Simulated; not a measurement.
# How long does CCSD(T) take for Si3H7O?

Si3H7O (SMILES [SiH3][O+]1[SiH2][SiH2]1) has 11 atoms, and is taken here with a charge of +1 and with spin multiplicity 1. A run at the CCSD(T)/def2-SVP level (103 basis functions) took 5.1 s, on 2 threads of an Arm Neoverse V2.

Neighbour distances: Si–Si 2.25 Å, Si–O 1.78 to 1.82 Å, Si–H 1.48 Å. Single points, run with an electronic-structure code. Each run used 2 threads of an Arm Neoverse V2.

| Method | Basis | Energy (hartree) | Correlation energy (hartree) | HOMO–LUMO gap (eV) | Wall time | Notes |
| --- | --- | --- | --- | --- | --- | --- |
| PBE0 | def2-TZVPD (232 functions) | −947.28833 | – | 6.94 | 9.9 s | also forces |
| MP2 | def2-TZVPP (255 functions) | −946.19585 | −0.58583 | – | 6.0 s | 16 frozen orbitals |
| CCSD(T) | def2-SVP (103 functions) | −945.74070 | −0.53831 | – | 5.1 s | 16 frozen orbitals |

No ratio to PBE0/def2-TZVPD is drawn for MP2/def2-TZVPP or CCSD(T)/def2-SVP, since the runs differ in settings.

The CCSD(T)/def2-SVP run was launched with `dft run input.yaml --threads 2 --pin off --max-ram 4350MiB --events-out events.jsonl --progress --plain --runs-dir runs`.

Times are wall-clock times, each measured once on a shared host, where other jobs can slow it. The program was a development build of December 2026, and later builds may differ in speed. Unless noted, its times include a search for a lower state from other starts. Results belong to these settings; their convergence is not shown here.
